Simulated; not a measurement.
# The cost of calculations on CH2SeSi

CH2SeSi has 5 atoms, and is taken here as neutral and with spin multiplicity 1. A run at the CCSD(T)/def2-TZVPP level (149 basis functions) finished in 26 s, on 2 threads of an Arm Neoverse V1. Every run below took under a minute.

Neighbour distances include: Si–Se 2.30 Å, C–Se 2.17 Å, Si–C 1.75 Å, Se–H 1.48 Å. Single points, run with an electronic-structure code. Settings: def2-TZVPP (149 functions). Each run used 2 threads of an Arm Neoverse V1.

| Method | Energy (hartree) | Correlation energy (hartree) | HOMO–LUMO gap (eV) | Wall time | Notes |
| --- | --- | --- | --- | --- | --- |
| PBE-D4 | −2729.65498 | – | – | 1.4 s |  |
| r²SCAN-D4 | −2730.14113 | – | – | 3.4 s |  |
| B3LYP-D4 | −2730.26112 | – | – | 2.2 s |  |
| PBE0-D4 | −2729.74656 | – | 4.26 | 2.1 s |  |
| ωB97M-V | −2730.02144 | – | – | 8.0 s |  |
| CCSD(T) | −2728.23411 | −0.60758 | – | 26 s | 15 frozen orbitals |

At the same numerical settings on the same kind of machine, r²SCAN-D4 took about 2.4 times as long as PBE-D4, ωB97M-V about 5.7 times and CCSD(T) about 19 times.

The CCSD(T) run was launched with `dft run in.yaml --threads 2 --pin off --events-out ev --progress --plain --max-ram 4352MiB`.

Each time is the wall time of a single run on a host shared with other jobs, which makes it rough. The times of the program are those of a development build of December 2026. Unless noted, its times include a search for a lower state from other starts. Results belong to these settings; their convergence is not shown here.
